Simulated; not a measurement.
# C3H12B2N2: results and run times by method

C3H12B2N2 (SMILES BNB(N)C(C)C) has 19 atoms, and is taken here as neutral and with spin multiplicity 1. A run at the CCSD(T)/def2-SVP level (158 basis functions) needed 55 s, on 4 threads of an Arm Neoverse V1. Every run below took under a minute.

Neighbour distances include: C–C 1.53 to 1.54 Å, B–N 1.40 to 1.47 Å, B–C 1.60 Å, N–H 1.02 Å. Single points, run with an electronic-structure code. Hardware for each run: 4 threads of an Arm Neoverse V1.

| Method | Basis | Energy (hartree) | Correlation energy (hartree) | Wall time | Notes |
| --- | --- | --- | --- | --- | --- |
| MP2 | def2-TZVPP (385 functions) | −280.24687 | −1.15729 | 13 s | 7 frozen orbitals |
| CCSD(T) | def2-SVP (158 functions) | −279.83918 | −1.05610 | 55 s | 7 frozen orbitals |

No cost ratio is given, since the runs differ in settings.

Another geometry was used too. Neighbour distances include: C–C 1.53 Å, B–N 1.39 to 1.44 Å, B–C 1.61 Å, N–H 1.00 to 1.01 Å. Single point, computed with an electronic-structure code. Settings: def2-SVP (158 functions); no search from other starts. r²SCAN-D4 took 2.4 s on 4 threads of an Arm Neoverse V1. Result: energy −280.48221 hartree.

The CCSD(T)/def2-SVP run was launched with `dft run input.yaml --threads 4 --pin off --max-ram 7830MiB --events-out events.jsonl --progress --plain --runs-dir runs`.

Times are wall-clock times, each measured once on a shared host, where other jobs can slow it. The times of the program are those of a development build of December 2026. Unless noted, its times include a search for a lower state from other starts. Results belong to these settings; their convergence is not shown here.
